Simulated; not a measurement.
# B3SiH7S: results and run times by method

B3SiH7S has 12 atoms, and is taken here as neutral and with spin multiplicity 1. A run at the r²SCAN-D4/def2-SVP level (113 basis functions) took 0.78 s, on 2 threads of an AMD EPYC 9R45 (Zen 5). Every run below took under ten seconds.

Neighbour distances include: B–S 1.75 to 1.86 Å, B–Si 1.83 Å, B–B 1.62 Å, Si–H 1.47 Å. No bond of normal length joins B3SiH5S, H and H, which come within 0.79 Å. Single points, computed with an electronic-structure code. Hardware for each run: 2 threads of an AMD EPYC 9R45 (Zen 5).
- r²SCAN-D4 (def2-SVP, 113 functions; no search from other starts): 0.78 s; energy −765.92299 hartree
- HF (STO-3G, 40 functions): 0.12 s; energy −755.79053 hartree

No ratio is drawn from the two times, since the runs differ in settings.

The r²SCAN-D4/def2-SVP run was launched with `dft run input.yaml --threads 2 --pin off --max-ram 4350MiB --events-out events.jsonl --progress --plain --runs-dir runs`.

Times are wall-clock times, each measured once on a host shared with other jobs, which makes it rough. The times of the program are those of a development build of December 2026. Unless noted, its times include a search for a lower state from other starts. Results belong to these settings; their convergence is not shown here.
